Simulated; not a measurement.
# C4H5NO2: results and run times by method

C4H5NO2 (SMILES N#CCCOC=O) has 12 atoms, and is taken here as neutral and with spin multiplicity 3, which need not be its ground state. A run at the PBE0/def2-SVPD level (186 basis functions) took 11 s, on 2 threads of an Intel Xeon at 2.7 GHz. Every run below took under a minute.

Neighbour distances: C–O 1.20 to 1.42 Å, C–N 1.16 Å, C–C 1.46 to 1.52 Å, C–H 1.10 to 1.11 Å. Single point, run with an electronic-structure code. Settings: def2-SVPD (186 functions); unrestricted. PBE0 took 11 s on 2 threads of an Intel Xeon at 2.7 GHz. Result: energy −359.77037 hartree.

Another geometry was used too. Neighbour distances: C–O 1.20 to 1.43 Å, C–N 1.14 Å, C–C 1.44 to 1.53 Å, C–H 1.09 to 1.10 Å. Single point, run with an electronic-structure code. Settings: def2-SVP (123 functions); unrestricted; no search from other starts. r²SCAN-D4 took 5.4 s on 2 threads of an Intel Xeon at 2.7 GHz. Result: energy −359.95327 hartree.

The PBE0/def2-SVPD run was launched with `dft run input.yaml --threads 2 --pin off --max-ram 4350MiB --events-out events.jsonl --progress --plain --runs-dir runs`.

Times are wall-clock times, each measured once on a shared host, where other jobs can slow it. The program was a development build of December 2026, and later builds may differ in speed. Unless noted, its times include a search for a lower state from other starts. The results hold for the settings shown, and need not be converged.
